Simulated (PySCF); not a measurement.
# C10H4N2S2: results and run times by method

C10H4N2S2 (SMILES N#Cc1ccsc1-c1sccc1C#N) has 18 atoms, and is taken here as neutral and with spin multiplicity 1. An NMR calculation at the PBE0/pcSseg-1 level (272 basis functions) finished in 91 s in PySCF, on 1 thread of an Arm Neoverse V1. Every run below took under five minutes.

Neighbour distances: C–S 1.72 to 1.74 Å, C–N 1.15 Å, C–C 1.36 to 1.43 Å, C–H 1.07 to 1.08 Å. NMR calculations, run with PySCF 2.14.0 (with in-house routines). Settings: density fitting. Each one ran with 1 thread of an Arm Neoverse V1.
- B3LYP (def2-SVP, 224 functions): 49 s; mean C shielding 68.2 ppm, mean H shielding 24.96 ppm, HOMO–LUMO gap 3.83 eV
- PBE0 (pcSseg-1, 272 functions; also field gradients and fields on a grid): 91 s; mean C shielding 55.2 ppm, mean H shielding 24.38 ppm, HOMO–LUMO gap 4.14 eV

No cost ratio is given, since the runs differ in settings.

Times are wall-clock times, each measured once on a host shared with other jobs, which makes it rough. Results belong to these settings; their convergence is not shown here.
